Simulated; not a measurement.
# How long does PBE-QIDH take for C4H9Cl2Ga?

C4H9Cl2Ga has 16 atoms, and is taken here with a charge of −1 and with spin multiplicity 2. A run at the PBE-QIDH/def2-SVP level (169 basis functions) took 18 s, on 4 threads of an Intel Xeon at 2.5 GHz, building on an earlier run.

Neighbour distances: Ga–Cl 2.15 Å, Ga–C 1.98 Å, C–C 1.53 Å, C–H 1.10 to 1.11 Å. Single points, computed with an electronic-structure code. Settings: def2-SVP (169 functions); unrestricted; no search from other starts. Each one ran with 4 threads of an Intel Xeon at 2.5 GHz.

| Method | Energy (hartree) | Wall time | Notes |
| --- | --- | --- | --- |
| PBE-D4 | −3001.66994 | 8.0 s | started from an earlier run |
| PBE0-D4 | −3001.82351 | 18 s |  |
| PBE-QIDH | −3001.19634 | 18 s | 23 frozen orbitals; started from an earlier run |

No ratio to PBE-D4 is drawn for PBE0-D4 or PBE-QIDH, because of different settings or a start from an earlier run. The highest filled level lies above zero in at least one run, where the extra charge is then held only by the finite basis.

The PBE-QIDH run was launched with `dft run in.yaml --threads 4 --pin off --events-out ev --progress --plain --max-ram 4787MiB`.

Each time is the wall time of a single run on a shared host, where other jobs can slow it. The program was a development build of December 2026, and later builds may differ in speed. The results hold for the settings shown, and need not be converged.
